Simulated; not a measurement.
# BPH3SOCl: results and run times by method

BPH3SOCl (SMILES OB(Cl)SP) has 8 atoms, and is taken here as neutral and with spin multiplicity 3, which need not be its ground state. A run at the ωB97M-V/def2-mTZVPP level (139 basis functions) took 18 s, on 4 threads of an Arm Neoverse V2. Every run below took under a minute.

Neighbour distances include: P–S 2.12 Å, B–Cl 1.75 Å, B–S 1.82 Å, B–O 1.35 Å. Single points, run with an electronic-structure code. Hardware for each run: 4 threads of an Arm Neoverse V2.

| Method | Basis | Energy (hartree) | Wall time | Notes |
| --- | --- | --- | --- | --- |
| B3LYP5 | def2-SVPD (145 functions) | −1300.95983 | 8.5 s | unrestricted |
| ωB97M-V | def2-mTZVPP (139 functions) | −1301.53558 | 18 s | restricted open-shell |

No ratio is drawn from the two times, since the runs differ in settings.

The ωB97M-V/def2-mTZVPP run was launched with `dft run in.yaml --threads 4 --pin off --events-out ev --progress --plain --max-ram 10444MiB`.

Times are wall-clock times, each measured once on a shared host, where other jobs can slow it. The program was a development build of December 2026, and later builds may differ in speed. Unless noted, its times include a search for a lower state from other starts. Results belong to these settings; their convergence is not shown here.
